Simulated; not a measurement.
# How long does HSE06 take for Al32As32H?

The system is a supercell of composition Al32As32H with a charge of −1 per cell. A run at the HSE06 level (65 atoms, 1×1×1 shifted k mesh) needed 22 s, on one NVIDIA GB200 GPU and 8 threads of an Arm Neoverse V2.

Cell: 65 atoms, edges of 11.348 Å, angles of 90°, 22.48 Å³ per atom. Single point with forces, populations and analysis of states, run with an electronic-structure code. Settings: plane waves to 420 eV with PAW; a 1×1×1 shifted k mesh; no spin polarisation; symmetry off. HSE06 took 22 s on one NVIDIA GB200 GPU and 8 threads of an Arm Neoverse V2. Result: gap 2.69 eV, largest force 0.142 eV/Å.

Starting cell: 65 atoms, edges of 11.348 Å, angles of 90°, 22.48 Å³ per atom. Its atoms' positions may differ from those above. Relaxation of the atoms, run with an electronic-structure code. Further output: populations. Settings: plane waves to 420 eV with PAW; a 1×1×1 shifted k mesh; no spin polarisation; symmetry off. PBEsol took 8.6 s on one NVIDIA GB200 GPU and 8 threads of an Arm Neoverse V2. Result: gap 1.91 eV.

The HSE06 run was launched with `dft run in.yaml --threads 8 --pin off --max-ram 118750MiB --runs-dir r --events-out ev --progress --plain --backend cuda --devices 0, --max-vram 170GiB`.

Each time is the wall time of a single run on a shared host, where other jobs can slow it. Other jobs may have used the GPU too. The times of the program are those of a development build of December 2026. Gaps lie between the cell's highest filled and lowest empty level on the k mesh. The results hold for the settings shown, and need not be converged.
